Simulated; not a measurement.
# What BLYP and r²SCAN cost for C6H18N3NbO

C6H18N3NbO has 29 atoms, and is taken here with a charge of −1 and with spin multiplicity 2. A run at the r²SCAN+rVV10/x2c-TZVPPall level (641 basis functions) took 41 s, on one NVIDIA H100 GPU and 11 threads of an AMD EPYC 7R13 (Zen 3). Every run below took under a minute.

Neighbour distances: Nb–O 1.56 Å, Nb–N 1.98 to 2.03 Å, C–N 1.40 to 1.54 Å, C–H 1.00 to 1.23 Å. The geometry need not be a minimum. Single point with forces, computed with an electronic-structure code. Settings: x2c-TZVPPall (641 functions); unrestricted. r²SCAN+rVV10 took 41 s on one NVIDIA H100 GPU and 11 threads of an AMD EPYC 7R13 (Zen 3). Result: energy −4298.48853 hartree.

Another geometry was used too. Neighbour distances include: Nb–O 1.75 Å, Nb–N 1.95 to 2.06 Å, Nb–C 2.89 to 2.97 Å, C–N 1.30 to 1.53 Å. No bond of normal length joins C6H16N3NbO, H and H, which come within 1.36 Å. The geometry need not be a minimum. Single point, run with an electronic-structure code. Settings: cc-pVTZ-DK (629 functions); unrestricted. BLYP-D3(BJ) took 12 s on one NVIDIA H100 GPU and 11 threads of an AMD EPYC 7R13 (Zen 3). Result: energy −4298.74280 hartree.

The r²SCAN+rVV10/x2c-TZVPPall run was launched with `dft run in.yaml --threads 11 --pin off --events-out ev --progress --plain --max-ram 110592MiB --backend cuda --devices 0, --max-vram 75GiB`.

Times are wall-clock times, each measured once on a shared host, where other jobs can slow it. The times of the program are those of a development build of December 2026. Unless noted, its times include a search for a lower state from other starts. The results hold for the settings shown, and need not be converged.
